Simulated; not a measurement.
# SnH2S: results and run times by method

SnH2S has 4 atoms, and is taken here as neutral and with spin multiplicity 1. A run at the CCSD(T)/def2-TZVPP level (120 basis functions) needed 6.5 s, on 2 threads of an Arm Neoverse V2. Every run below took under ten seconds.

Neighbour distances: Sn–S 2.41 Å, Sn–H 1.77 Å, S–H 1.34 Å. The geometry need not be a minimum. Single points, run with an electronic-structure code. Settings: core potential. Each run used 2 threads of an Arm Neoverse V2.

| Method | Basis | Energy (hartree) | Correlation energy (hartree) | HOMO–LUMO gap (eV) | Wall time | Notes |
| --- | --- | --- | --- | --- | --- | --- |
| LDA | def2-TZVPP (120 functions) | −612.00264 | – | – | 0.50 s |  |
| PBE-D4 | def2-TZVPP (120 functions) | −613.55638 | – | – | 0.70 s |  |
| B97M-V | def2-TZVPP (120 functions) | −613.62618 | – | – | 3.3 s |  |
| r²SCAN-D4 | def2-TZVPP (120 functions) | −613.77949 | – | – | 1.7 s |  |
| B3LYP-D4 | def2-TZVPP (120 functions) | −613.82958 | – | – | 1.1 s |  |
| PBE0-D4 | def2-TZVPP (120 functions) | −613.59457 | – | 4.17 | 0.95 s |  |
| ωB97M-V | def2-TZVPP (120 functions) | −613.65027 | – | – | 3.7 s |  |
| PBE-QIDH | def2-TZVPP (120 functions) | −613.30471 | – | – | 1.9 s | 9 frozen orbitals |
| MP2 | def2-QZVPP (212 functions) | −612.81166 | −0.71833 | – | 3.1 s | 9 frozen orbitals |
| RPA@PBE | def2-TZVPP (120 functions) | −612.80379 | −0.75749 | – | 1.8 s | 9 frozen orbitals |
| CCSD(T) | def2-TZVPP (120 functions) | −612.60653 | −0.52620 | – | 6.5 s | 9 frozen orbitals |

With matching settings and hardware, PBE-QIDH/def2-TZVPP took about 0.59 times as long as B97M-V/def2-TZVPP, RPA@PBE/def2-TZVPP about 0.53 times and CCSD(T)/def2-TZVPP about 2.0 times. A ratio under one can come from fewer iterations or a quieter host. No ratio to B97M-V/def2-TZVPP is drawn for PBE0-D4/def2-TZVPP or MP2/def2-QZVPP, because of different settings or a very short run.

The CCSD(T)/def2-TZVPP run was launched with `dft run in.yaml --threads 2 --pin off --events-out ev --progress --plain --max-ram 4352MiB`.

Times are wall-clock times, each measured once on a host shared with other jobs, which makes it rough. The times of the program are those of a development build of December 2026. Unless noted, its times include a search for a lower state from other starts. Results belong to these settings; their convergence is not shown here.
